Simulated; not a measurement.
# Timings for ScGa2: PBE, r²SCAN and more

The system is a crystal of composition ScGa2. A relaxation of cell and atoms at the r²SCAN level (6 atoms, 6×6×6 k mesh) finished in 5.1 min, on 1 thread of an Arm Neoverse V1. Every run below took under ten minutes.

Starting cell: 6 atoms, space group Cmmm, edges of 6.963, 6.963 and 4.242 Å, angles of 90°, 90° and 145.8°, 19.28 Å³ per atom. Relaxations of cell and atoms, run with an electronic-structure code. Settings: no spin polarisation. Each one ran with 1 thread of an Arm Neoverse V1.
- PBE (plane waves to 420 eV with PAW; 4×4×4 mesh): 71 s; relaxed volume 18.08 Å³/atom, no gap
- PBEsol (plane waves to 420 eV with PAW; 6×6×6 mesh): 2.2 min; relaxed volume 17.24 Å³/atom, no gap
- r²SCAN (plane waves to 500 eV with PAW; 6×6×6 mesh): 5.1 min; relaxed volume 17.67 Å³/atom, no gap

No ratio to PBE is drawn for r²SCAN, since the runs differ in settings.

The r²SCAN run was launched with `dft run input.yaml --threads 1 --pin off --max-ram 2560MiB --backend cpu --events-out ev --progress --plain --runs-dir out`.

Each time is the wall time of a single run on a shared host, where other jobs can slow it. The times of the program are those of a development build of December 2026. The results hold for the settings shown, and need not be converged.
